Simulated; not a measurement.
# CH2MgOS at 6 levels of theory: results, times and hardware

CH2MgOS has 6 atoms, and is taken here as neutral and with spin multiplicity 1. A run at the CCSD(T)/def2-TZVPP level (164 basis functions) finished in 50 s, on 2 threads of an Arm Neoverse V1. Every run below took under a minute.

Neighbour distances include: Mg–S 2.33 Å, S–O 1.70 Å, Mg–O 2.42 Å, Mg–C 2.13 Å. Single points, computed with an electronic-structure code. Settings: def2-TZVPP (164 functions). Hardware for each run: 2 threads of an Arm Neoverse V1.

| Method | Energy (hartree) | Correlation energy (hartree) | HOMO–LUMO gap (eV) | Wall time | Notes |
| --- | --- | --- | --- | --- | --- |
| PBE-D4 | −712.39809 | – | – | 2.2 s |  |
| r²SCAN-D4 | −712.69624 | – | – | 4.7 s |  |
| B3LYP-D4 | −712.85468 | – | – | 3.1 s |  |
| PBE0-D4 | −712.43790 | – | 3.10 | 3.7 s |  |
| ωB97M-V | −712.73405 | – | – | 10 s |  |
| CCSD(T) | −711.85745 | −0.84430 | – | 50 s | 8 frozen orbitals |

On like hardware and at like settings, r²SCAN-D4 took about 2.1 times as long as PBE-D4, ωB97M-V about 4.5 times and CCSD(T) about 22 times.

The CCSD(T) run was launched with `dft run in.yaml --threads 2 --pin off --events-out ev --progress --plain --max-ram 4352MiB`.

Each time is the wall time of a single run on a host shared with other jobs, which makes it rough. The times of the program are those of a development build of December 2026. Unless noted, its times include a search for a lower state from other starts. Results belong to these settings; their convergence is not shown here.
